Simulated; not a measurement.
# How long does HSE06 take for Cd32Se16S16?

The system is an interface cell of composition Cd32Se16S16. A run at the HSE06 level (64 atoms, 3×4×1 k mesh) took 12 min, on one NVIDIA H100 GPU and 4 threads of an AMD EPYC 7R13 (Zen 3).

Cell: 64 atoms, edges of 6.711, 4.124 and 59.846 Å, angles of 90°. Single point with forces, populations and analysis of states, computed with an electronic-structure code. Settings: plane waves to 420 eV with PAW; a 3×4×1 k mesh; no spin polarisation. HSE06 took 12 min on one NVIDIA H100 GPU and 4 threads of an AMD EPYC 7R13 (Zen 3). Result: gap 1.60 eV, largest force 0.028 eV/Å.

Another structure of this composition, at the start: 64 atoms, edges of 6.711, 4.124 and 59.304 Å, angles of 90°. Relaxation of the atoms and part of the cell, computed with an electronic-structure code. Further output: populations. Settings: plane waves to 420 eV with PAW; a 4×6×1 k mesh; no spin polarisation. PBEsol took 94 s on one NVIDIA H100 GPU and 4 threads of an AMD EPYC 7R13 (Zen 3). Result: gap 0.52 eV.

The HSE06 run was launched with `dft run in.yaml --threads 4 --pin off --max-ram 61750MiB --runs-dir r --events-out ev --progress --plain --backend cuda --devices 0, --max-vram 37GiB`.

Each time is the wall time of a single run on a shared host, where other jobs can slow it. Other jobs may have used the GPU too. The program was a development build of December 2026, and later builds may differ in speed. Gaps lie between the cell's highest filled and lowest empty level on the k mesh. Results belong to these settings; their convergence is not shown here.
